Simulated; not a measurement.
LiSiH3SO at 6 levels of theory: results, times and hardware

LiSiH3SO has 7 atoms, and is taken here as neutral and with spin multiplicity 1. A run at the CCSD(T)/def2-TZVPP level (176 basis functions) needed 9.5 s, on 2 threads of an AMD EPYC 9R45 (Zen 5). Every run below took under ten seconds.

Neighbour distances include: Si–O 1.59 Å, Li–S 2.44 Å, Li–Si 2.85 Å, Li–O 1.72 Å. Single points, computed with an electronic-structure code. Settings: def2-TZVPP (176 functions). Each run used 2 threads of an AMD EPYC 9R45 (Zen 5).

Method     Energy (hartree)  Correlation energy (hartree)  HOMO–LUMO gap (eV)  Wall time  Notes
PBE-D4     −771.92278        –                             –                   0.75 s
r²SCAN-D4  −772.24350        –                             –                   1.3 s
B3LYP-D4   −772.40120        –                             –                   1.0 s
PBE0-D4    −771.97888        –                             4.15                0.90 s
ωB97M-V    −772.26325        –                             –                   2.8 s
CCSD(T)    −771.27375        −0.65543                      –                   9.5 s      11 frozen orbitals

At the same numerical settings on the same kind of machine, ωB97M-V took about 2.1 times as long as r²SCAN-D4, and CCSD(T) about 7.3 times. No ratio to r²SCAN-D4 is drawn for PBE0-D4, because of a very short run.

The CCSD(T) run was launched with:
    dft run in.yaml --threads 2 --pin off --events-out ev --progress --plain --max-ram 4352MiB

Times are wall-clock times, each measured once on a host shared with other jobs, which makes it rough. The times of the program are those of a development build of December 2026. Unless noted, its times include a search for a lower state from other starts. The results hold for the settings shown, and need not be converged.
